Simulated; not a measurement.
Ti2GeO at 2 levels of theory: results, times and hardware

The system is a crystal of composition Ti2GeO. A run at the r²SCAN level (8 atoms, 10×10×4 k mesh) took 38 s, on 1 thread of an Intel Xeon Platinum 8488C (Sapphire Rapids).

Starting cell: 8 atoms, space group P4/nmm, edges of 3.074, 3.074 and 11.038 Å, angles of 90°, 13.04 Å³ per atom. Relaxation of cell and atoms, computed with an electronic-structure code. Settings: plane waves to 420 eV with PAW; a 10×10×4 k mesh; no spin polarisation. PBE took 2.4 min on 1 thread of an Intel Xeon Platinum 8488C (Sapphire Rapids). Result: relaxed volume 13.03 Å³/atom, no gap.

Another cell: 8 atoms, space group P4/nmm, edges of 3.097, 3.097 and 10.868 Å, angles of 90°, 13.03 Å³ per atom. Single point with forces and stress, computed with an electronic-structure code. Settings: plane waves to 500 eV with PAW; a 10×10×4 k mesh; no spin polarisation. r²SCAN took 38 s on 1 thread of an Intel Xeon Platinum 8488C (Sapphire Rapids). Result: no gap, pressure −3.1 GPa, largest force 0.131 eV/Å.

The r²SCAN run was launched with:
    dft run input.yaml --threads 1 --pin off --max-ram 2560MiB --backend cpu --events-out ev --progress --plain --runs-dir out

Times are wall-clock times, each measured once on a shared host, where other jobs can slow it. The program was a development build of December 2026, and later builds may differ in speed. The results hold for the settings shown, and need not be converged.
